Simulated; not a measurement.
# Gd2TeO2 at 4 levels of theory: results, times and hardware

The system is a crystal of composition Gd2TeO2. A run at the LC-ωPBE level (5 atoms, 4×4×4 k mesh) took 53 s, on 8 threads of an Arm Neoverse V2, building on an earlier run. Every run below took under five minutes.

Starting cell: 5 atoms, space group I4/mmm, edges of 6.875 Å, angles of 146.5°, 146.5° and 48°, 19.67 Å³ per atom. Relaxations at fixed volume, run with an electronic-structure code. Further output: populations. Settings: an 8×8×8 k mesh; spin-polarised; started from an earlier run. Each run used 8 threads of an Intel Xeon at 2.5 GHz (Skylake/Cascade Lake).

| Method | Basis | Gap (eV) | Net moment (μB) | Wall time | Notes |
| --- | --- | --- | --- | --- | --- |
| revPBE-D3(BJ)+U | PAW, 420 eV | 1.16 | 14.00 | 49 s | U = 6 eV on Gd |
| r²SCAN+rVV10+U | PAW, 500 eV | 1.39 | 14.00 | 2.0 min | U = 4 eV on Gd |

No cost ratio is given, since the runs differ in settings.

The cell is the same as at the start above. Single points with forces, stress, populations and fields on a grid, computed with an electronic-structure code. Settings: plane waves to 420 eV with PAW; a 4×4×4 k mesh; spin-polarised. Each run used 8 threads of an Arm Neoverse V2.

| Method | Gap (eV) | Pressure (GPa) | Largest force (eV/Å) | Net moment (μB) | Wall time | Notes |
| --- | --- | --- | --- | --- | --- | --- |
| PBE | 1.21 | 1.5 | 0.070 | 14.00 | 2.9 s |  |
| LC-ωPBE | 6.07 | −0.9 | 0.317 | 14.00 | 53 s | started from an earlier run; also DOS |

No cost ratio is given, since the runs differ in settings. The gap is 4.86 eV wider with LC-ωPBE than with PBE.

The LC-ωPBE run was launched with `dft run input.yaml --threads 8 --pin off --max-ram 12288MiB --backend cpu --events-out ev --progress --plain --runs-dir out`.

Each time is the wall time of a single run on a host shared with other jobs, which makes it rough. The times of the program are those of a development build of December 2026. With spin, its times can include a search for a lower state. Gaps are read on the k mesh, which can miss the band edges. Results belong to these settings; their convergence is not shown here.
